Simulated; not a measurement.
# The cost of calculations on GeSiBrCl

GeSiBrCl (SMILES [Cl+]1[Si-]2[Br+][Ge-]12) has 4 atoms, and is taken here as neutral and with spin multiplicity 1. A run at the CCSD(T)/def2-SVP level (100 basis functions) finished in 7.2 s, on 1 thread of an Intel Xeon 6975P-C (Granite Rapids).

Neighbour distances include: Ge–Br 2.58 Å, Si–Br 2.50 Å, Ge–Cl 2.47 Å, Ge–Si 2.43 Å. Single points, run with an electronic-structure code. Each one ran with 1 thread of an Intel Xeon 6975P-C (Granite Rapids).
- PBE0 (def2-TZVPD, 200 functions; also forces): 10 s; energy −5400.10332 hartree, HOMO–LUMO gap 4.23 eV, dipole 1.63 D
- MP2 (def2-TZVPP, 180 functions; 28 frozen orbitals): 7.5 s; energy −5397.07484 hartree, correlation energy −0.79824 hartree
- CCSD(T) (def2-SVP, 100 functions; 28 frozen orbitals): 7.2 s; energy −5396.13124 hartree, correlation energy −0.69524 hartree

No ratio to PBE0/def2-TZVPD is drawn for MP2/def2-TZVPP or CCSD(T)/def2-SVP, since the runs differ in settings.

The CCSD(T)/def2-SVP run was launched with `dft run input.yaml --threads 1 --pin off --max-ram 2610MiB --events-out events.jsonl --progress --plain --runs-dir runs`.

Each time is the wall time of a single run on a shared host, where other jobs can slow it. The program was a development build of December 2026, and later builds may differ in speed. Unless noted, its times include a search for a lower state from other starts. Results belong to these settings; their convergence is not shown here.
